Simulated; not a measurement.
Timings for In9As9H26: PBE and PBE0

In9As9H26 has 44 atoms, and is taken here with a charge of −1 and with spin multiplicity 2. A run at the PBE0-D4/def2-SVP level (652 basis functions) finished in 32 s, on one NVIDIA H100 GPU and 4 threads of an AMD EPYC 7R13 (Zen 3). Every run below took under a minute.

Neighbour distances: In–As 2.62 to 2.79 Å, In–H 1.73 to 1.75 Å, As–H 1.53 to 1.54 Å. Single points, computed with an electronic-structure code. Settings: def2-SVP (652 functions); unrestricted; no search from other starts; density fitting; core potential. Hardware for each run: one NVIDIA H100 GPU and 4 threads of an AMD EPYC 7R13 (Zen 3).

Method   Energy (hartree)  Wall time  Notes
PBE-D4   −21844.57762      21 s       started from an earlier run
PBE0-D4  −21845.20098      32 s

No cost ratio is given, since the runs differ in settings. The highest filled level lies above zero in at least one run, where the extra charge is then held only by the finite basis.

The PBE0-D4 run was launched with:
    dft run in.yaml --threads 4 --pin off --events-out ev --progress --plain --max-ram 66560MiB --backend cuda --devices 0, --max-vram 37GiB

Times are wall-clock times, each measured once on a host shared with other jobs, which makes it rough. Other jobs may have used the GPU too. The program was a development build of December 2026, and later builds may differ in speed. Results belong to these settings; their convergence is not shown here.
